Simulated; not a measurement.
# What HF and r²SCAN cost for Si2H2BrClF

Si2H2BrClF (SMILES F[SiH](Cl)[SiH+]Br) has 7 atoms, and is taken here with a charge of +1 and with spin multiplicity 1. A run at the r²SCAN-D4/def2-SVP level (110 basis functions) needed 1.7 s, on 2 threads of an Intel Xeon Platinum 8375C (Ice Lake). Every run below took under ten seconds.

Neighbour distances include: Si–Br 2.18 Å, Si–Cl 1.97 Å, Si–Si 2.40 Å, Si–F 1.60 Å. Single points, run with an electronic-structure code. Hardware for each run: 2 threads of an Intel Xeon Platinum 8375C (Ice Lake).
- r²SCAN-D4 (def2-SVP, 110 functions; no search from other starts): 1.7 s; energy −3713.35788 hartree, HOMO–LUMO gap 2.90 eV
- HF (STO-3G, 52 functions): 0.30 s; energy −3669.54575 hartree

No ratio is drawn from the two times, since the runs differ in settings.

The r²SCAN-D4/def2-SVP run was launched with `dft run input.yaml --threads 2 --pin off --max-ram 4350MiB --events-out events.jsonl --progress --plain --runs-dir runs`.

Each time is the wall time of a single run on a host shared with other jobs, which makes it rough. The times of the program are those of a development build of December 2026. Unless noted, its times include a search for a lower state from other starts. The results hold for the settings shown, and need not be converged.
